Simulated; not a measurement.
# Si126P at 3 levels of theory: results, times and hardware

The system is a supercell of composition Si126P with a charge of −1 per cell. A run at the HSE06 level (127 atoms, 1×1×1 shifted k mesh) needed 36 s, on one NVIDIA H100 GPU and 4 threads of an AMD EPYC 7R13 (Zen 3), building on an earlier run.

Cell: 127 atoms, edges of 15.471 Å, angles of 60°, 20.62 Å³ per atom. Single points with forces, run with an electronic-structure code. Settings: no spin polarisation. Each run used one NVIDIA H100 GPU and 4 threads of an AMD EPYC 7R13 (Zen 3).
- PBE (plane waves to 420 eV with PAW (an earlier set); 2×2×2 shifted mesh; started from an earlier run; also populations and analysis of states): 26 s; no gap, largest force 0.383 eV/Å
- r²SCAN (plane waves to 500 eV with PAW (an earlier set); 2×2×2 shifted mesh): 14 s; gap 0.02 eV, largest force 0.221 eV/Å
- HSE06 (plane waves to 420 eV with PAW (an earlier set); 1×1×1 shifted mesh; started from an earlier run; also populations and analysis of states): 36 s; gap 0.71 eV, largest force 0.227 eV/Å

No ratio to PBE is drawn for r²SCAN or HSE06, since the runs differ in settings.

Each time is the wall time of a single run on a host shared with other jobs, which makes it rough. Other jobs may have used the GPU too. The program was a development build of December 2026, and later builds may differ in speed. Gaps lie between the cell's highest filled and lowest empty level on the k mesh. The results hold for the settings shown, and need not be converged.
